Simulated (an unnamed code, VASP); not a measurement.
# How long does r²SCAN take for CrSn?

The system is a crystal of composition CrSn. A relaxation of cell and atoms at the r²SCAN level (2 atoms, 6×6×6 k mesh) finished in 3.2 min in the unnamed code, on 1 thread of an Arm Neoverse V1.

Starting cell: 2 atoms, space group P-6m2, edges of 3.231, 3.231 and 3.147 Å, angles of 90°, 90° and 120°, 14.23 Å³ per atom. Relaxation of cell and atoms, computed with the unnamed code. Further output: populations. Settings: plane waves to 500 eV with PAW; a 6×6×6 k mesh; spin-polarised. r²SCAN took 3.2 min on 1 thread of an Arm Neoverse V1. Result: relaxed volume 20.51 Å³/atom, no gap, net moment 3.62 μB.

Another cell: 2 atoms, space group P-6m2, edges of 3.090, 3.090 and 3.999 Å, angles of 90°, 90° and 120°, 16.53 Å³ per atom. Single point with forces and stress, computed with VASP 6.6.1. Settings: plane waves to 500 eV with PAW (Cr_pv, Sn_d); an 18×18×10 k mesh; no spin polarisation; PBEsol. Result: no gap, pressure −0.1 GPa.

The r²SCAN run was launched with `dft run input.yaml --threads 1 --pin off --max-ram 2560MiB --backend cpu --events-out ev --progress --plain --runs-dir out`.

Times are wall-clock times, each measured once on a shared host, where other jobs can slow it. The unnamed code was a development build of December 2026, and later builds may differ in speed. With spin, its times can include a search for a lower state. Some runs may not have reached the lowest state. The results hold for the settings shown, and need not be converged.
